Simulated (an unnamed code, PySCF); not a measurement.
# C4H5F3S: results and run times by method

C4H5F3S (SMILES C=C(SC)C(F)(F)F) has 13 atoms, and is taken here as neutral and with spin multiplicity 1.

Neighbour distances: C–S 1.76 to 1.82 Å, C–F 1.34 to 1.35 Å, C–C 1.33 to 1.50 Å, C–H 1.07 to 1.09 Å. Single points, computed with the unnamed code. Each run used 4 threads of an Arm Neoverse V1.
- r²SCAN-D4 (def2-SVP, 141 functions; no search from other starts): 1.9 s; energy −852.42865 hartree
- HF (STO-3G, 49 functions): 0.20 s; energy −839.79646 hartree

No cost ratio is given, since the runs differ in settings.

Another geometry was used too. Neighbour distances: C–S 1.75 to 1.81 Å, C–F 1.34 to 1.35 Å, C–C 1.33 to 1.51 Å, C–H 1.07 to 1.09 Å. NMR calculation, run with PySCF 2.14.0 (with in-house routines). Settings: pcSseg-1 (168 functions); density fitting; PBE0. Result: mean C shielding 82.8 ppm, mean H shielding 28.17 ppm, HOMO–LUMO gap 6.11 eV.

The r²SCAN-D4/def2-SVP run was launched with `dft run input.yaml --threads 4 --pin off --max-ram 7830MiB --events-out events.jsonl --progress --plain --runs-dir runs`.

Times are wall-clock times, each measured once on a host shared with other jobs, which makes it rough. The times of the unnamed code are those of a development build of December 2026. Unless noted, its times include a search for a lower state from other starts. The results hold for the settings shown, and need not be converged.
